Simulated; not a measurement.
# LiMoO2 at 3 levels of theory: results, times and hardware

The system is a crystal of composition LiMoO2. A run at the r²SCAN level (4 atoms, 15×15×15 k mesh) finished in 53 s, on 1 thread of an Arm Neoverse V2. Every run below took under a minute.

Cell: 4 atoms, space group R-3m, edges of 5.584 Å, angles of 28.7°, 8.88 Å³ per atom. Single points with forces and stress, computed with an electronic-structure code. Settings: no spin polarisation.

| Method | Basis | k mesh | Gap (eV) | Pressure (GPa) | Largest force (eV/Å) | Wall time | Hardware | Notes |
| --- | --- | --- | --- | --- | --- | --- | --- | --- |
| PBE | PAW, 420 eV | 11×11×11 | none | 4.4 | 0.002 | 3.5 s | 2 threads, Intel Xeon at 2.7 GHz |  |
| PBEsol | PAW, 420 eV | 12×12×12 | none | −3.4 | 0.307 | 41 s | 1 thread, AMD EPYC 7R43 (Zen 3) | also Bader charges and fields on a grid |
| r²SCAN | PAW, 500 eV | 15×15×15 | none | −0.5 | 0.144 | 53 s | 1 thread, Arm Neoverse V2 | also bands on a path, DOS, Bader charges, populations, fields on a grid and field gradients |

No ratio to PBE is drawn for r²SCAN, since the runs differ in hardware and settings.

The r²SCAN run was launched with `dft run input.yaml --threads 1 --pin off --max-ram 4096MiB --backend cpu --events-out ev --progress --plain --runs-dir out`.

Each time is the wall time of a single run on a host shared with other jobs, which makes it rough. The program was a development build of December 2026, and later builds may differ in speed. Results belong to these settings; their convergence is not shown here.
